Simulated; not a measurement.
# How long does PBE0 take for ZrH2O2ClF?

ZrH2O2ClF has 7 atoms, and is taken here as neutral and with spin multiplicity 1. A geometry optimisation at the PBE0-D4/def2-SVP level (101 basis functions) needed 36 s, on 2 threads of an Arm Neoverse V2.

Neighbour distances at the start: Zr–Cl 2.52 Å, Zr–F 1.98 Å, Zr–O 2.07 Å, O–H 1.01 Å. Geometry optimisations, run with an electronic-structure code. Settings: def2-SVP (101 functions); core potential.

| Method | Energy (hartree) | Dipole (D) | Wall time | Hardware |
| --- | --- | --- | --- | --- |
| HF | −756.32439 | 3.86 | 34 s | 1 thread, Arm Neoverse V1 |
| PBE0-D4 | −758.29829 | 3.84 | 36 s | 2 threads, Arm Neoverse V2 |

No ratio is drawn from the two times, since the runs differ in hardware.

The PBE0-D4 run was launched with `dft run input.yaml --threads 2 --pin off --max-ram 3072MiB --backend cpu --events-out ev --progress --plain --runs-dir out`.

Times are wall-clock times, each measured once on a host shared with other jobs, which makes it rough. The times of the program are those of a development build of December 2026. Unless noted, its times include a search for a lower state from other starts. The results hold for the settings shown, and need not be converged.
